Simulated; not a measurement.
# CHBrISi: results and run times by method

CHBrISi (SMILES Br[Si]=CI) has 5 atoms, and is taken here as neutral and with spin multiplicity 2. A run at the CCSD(T)/def2-SVP level (95 basis functions) finished in 44 s, on 2 threads of an Intel Xeon at 2.7 GHz. Every run below took under a minute.

Neighbour distances: C–I 2.06 Å, Si–Br 2.28 Å, Si–C 1.87 Å, C–H 1.10 Å. Single points, computed with an electronic-structure code. Settings: unrestricted; core potential. Each run used 2 threads of an Intel Xeon at 2.7 GHz.

| Method | Basis | Energy (hartree) | Correlation energy (hartree) | Dipole (D) | Wall time | Notes |
| --- | --- | --- | --- | --- | --- | --- |
| PBE0 | def2-TZVPD (205 functions) | −3199.59741 | – | 1.88 | 19 s | also forces |
| MP2 | def2-TZVPP (185 functions) | −3197.45718 | −1.00151 | – | 39 s | 19 frozen orbitals |
| CCSD(T) | def2-SVP (95 functions) | −3196.56933 | −0.58809 | – | 44 s | 19 frozen orbitals |

No ratio to PBE0/def2-TZVPD is drawn for MP2/def2-TZVPP or CCSD(T)/def2-SVP, since the runs differ in settings.

Another geometry was used too. Neighbour distances: C–I 2.11 Å, Si–Br 2.28 Å, Si–C 1.82 Å, C–H 1.09 Å. Single point, run with an electronic-structure code. Settings: def2-SVP (95 functions); unrestricted; no search from other starts; core potential. r²SCAN-D4 took 4.5 s on 2 threads of an Intel Xeon at 2.7 GHz. Result: energy −3199.63819 hartree.

The CCSD(T)/def2-SVP run was launched with `dft run input.yaml --threads 2 --pin off --max-ram 4350MiB --events-out events.jsonl --progress --plain --runs-dir runs`.

Times are wall-clock times, each measured once on a shared host, where other jobs can slow it. The program was a development build of December 2026, and later builds may differ in speed. Unless noted, its times include a search for a lower state from other starts. Results belong to these settings; their convergence is not shown here.
